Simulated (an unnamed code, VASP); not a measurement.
# C62H42 at 2 levels of theory: results, times and hardware

The system is a wire of composition C62H42. A run at the HSE06 level (104 atoms, 1×1×2 k mesh) finished in 35 s in the unnamed code, on one NVIDIA GB200 GPU and 8 threads of an Arm Neoverse V2.

Cell: 104 atoms, edges of 19.400, 19.400 and 6.155 Å, angles of 90°. Single point with forces, populations and analysis of states, computed with the unnamed code. Settings: plane waves to 420 eV with PAW; a 1×1×2 k mesh; no spin polarisation. HSE06 took 35 s on one NVIDIA GB200 GPU and 8 threads of an Arm Neoverse V2. Result: gap 4.11 eV, largest force 0.457 eV/Å.

The cell is the same as above. Single point with forces and stress, computed with VASP 6.6.1. Settings: plane waves to 520 eV with PAW (C, H); a 1×1×3 k mesh; no spin polarisation. PBEsol result: gap 3.36 eV, largest force 0.048 eV/Å.

A busy host probably lengthened the run of PBEsol.

The HSE06 run was launched with `dft run in.yaml --threads 8 --pin off --max-ram 118750MiB --runs-dir r --events-out ev --progress --plain --backend cuda --devices 0, --max-vram 170GiB`.

Times are wall-clock times, each measured once on a host shared with other jobs, which makes it rough. Other jobs may have used the GPU too. The times of the unnamed code are those of a development build of December 2026. Gaps lie between the cell's highest filled and lowest empty level on the k mesh. The results hold for the settings shown, and need not be converged.
